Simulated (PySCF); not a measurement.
# The cost of calculations on C16H12

C16H12 has 28 atoms, and is taken here as neutral and with spin multiplicity 1. An NMR calculation at the PBE0/def2-SVP level (284 basis functions) took 64 s in PySCF, on 1 thread of an Arm Neoverse N1.

Neighbour distances: C–C 1.34 to 1.47 Å, C–H 1.08 to 1.09 Å. NMR calculations, run with PySCF 2.14.0 (with in-house routines). Settings: density fitting.
- KT3 (pcSseg-1, 332 functions): 29 s on 1 thread of an Intel Xeon 6975P-C (Granite Rapids); mean C shielding 54.5 ppm, mean H shielding 26.13 ppm, HOMO–LUMO gap 2.73 eV
- LC-ωPBE (pcSseg-1, 332 functions): 89 s on 1 thread of an Arm Neoverse N1; mean C shielding 43.9 ppm, mean H shielding 25.74 ppm, HOMO–LUMO gap 8.31 eV
- PBE0 (def2-SVP, 284 functions): 64 s on 1 thread of an Arm Neoverse N1; mean C shielding 61.4 ppm, mean H shielding 26.05 ppm, HOMO–LUMO gap 4.28 eV

No ratio to KT3/pcSseg-1 is drawn for LC-ωPBE/pcSseg-1 or PBE0/def2-SVP, since the runs differ in hardware and settings.

Times are wall-clock times, each measured once on a shared host, where other jobs can slow it. Results belong to these settings; their convergence is not shown here.
